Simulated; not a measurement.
# Si2HCl at 2 levels of theory: results, times and hardware

Si2HCl (SMILES Cl.[Si][Si]) has 4 atoms, and is taken here as neutral and with spin multiplicity 1. A run at the r²SCAN-D4/def2-SVP level (59 basis functions) needed 1.4 s, on 1 thread of an Intel Xeon Platinum 8375C (Ice Lake). Every run below took under ten seconds.

Neighbour distances: Si–Si 2.17 Å, Cl–H 1.28 Å. No bond of normal length joins HCl and Si2, which come within 3.46 Å. Single points, run with an electronic-structure code. Each one ran with 1 thread of an Intel Xeon Platinum 8375C (Ice Lake).

| Method | Basis | Energy (hartree) | Wall time | Notes |
| --- | --- | --- | --- | --- |
| r²SCAN-D4 | def2-SVP (59 functions) | −1039.20435 | 1.4 s | no search from other starts |
| HF | STO-3G (28 functions) | −1026.10295 | 0.18 s |  |

No ratio is drawn from the two times, since the runs differ in settings.

The r²SCAN-D4/def2-SVP run was launched with `dft run input.yaml --threads 1 --pin off --max-ram 2610MiB --events-out events.jsonl --progress --plain --runs-dir runs`.

Each time is the wall time of a single run on a shared host, where other jobs can slow it. The times of the program are those of a development build of December 2026. Unless noted, its times include a search for a lower state from other starts. The results hold for the settings shown, and need not be converged.
